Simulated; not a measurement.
# Sr6O5 at 6 levels of theory: results, times and hardware

Sr6O5 has 11 atoms, and is taken here as neutral and with spin multiplicity 1. A run at the MP2/def2-TZVP level (353 basis functions) needed 15 s, on 4 threads of an Intel Xeon 6975P-C (Granite Rapids), building on an earlier run. Every run below took under a minute.

Neighbour distances: Sr–Sr 3.42 to 4.27 Å, Sr–O 2.26 to 2.34 Å. Single points, run with an electronic-structure code. Settings: no search from other starts; core potential. Each run used 4 threads of an Intel Xeon 6975P-C (Granite Rapids).

| Method | Basis | Energy (hartree) | Correlation energy (hartree) | HOMO–LUMO gap (eV) | Wall time | Notes |
| --- | --- | --- | --- | --- | --- | --- |
| LDA | def2-TZVP (353 functions) | −557.94308 | – | 0.97 | 3.7 s | started from an earlier run |
| PBE-D4 | def2-TZVP (353 functions) | −560.79368 | – | 0.93 | 6.0 s | started from an earlier run |
| r²SCAN-D4 | def2-TZVP (353 functions) | −561.06839 | – | 0.96 | 11 s | started from an earlier run |
| HF | def2-mTZVPP (318 functions) | −557.08232 | – | – | 5.5 s |  |
| PBE0-D4 | def2-TZVP (353 functions) | −560.70085 | – | 1.64 | 12 s | started from an earlier run |
| MP2 | def2-TZVP (353 functions) | −559.41088 | −2.33494 | – | 15 s | 5 frozen orbitals; started from an earlier run |

No ratio to PBE-D4/def2-TZVP is drawn for r²SCAN-D4/def2-TZVP, PBE0-D4/def2-TZVP or MP2/def2-TZVP, because of a start from an earlier run.

The MP2/def2-TZVP run was launched with `dft run in.yaml --threads 4 --pin off --events-out ev --progress --plain --max-ram 6963MiB`.

Times are wall-clock times, each measured once on a host shared with other jobs, which makes it rough. The times of the program are those of a development build of December 2026. Results belong to these settings; their convergence is not shown here.
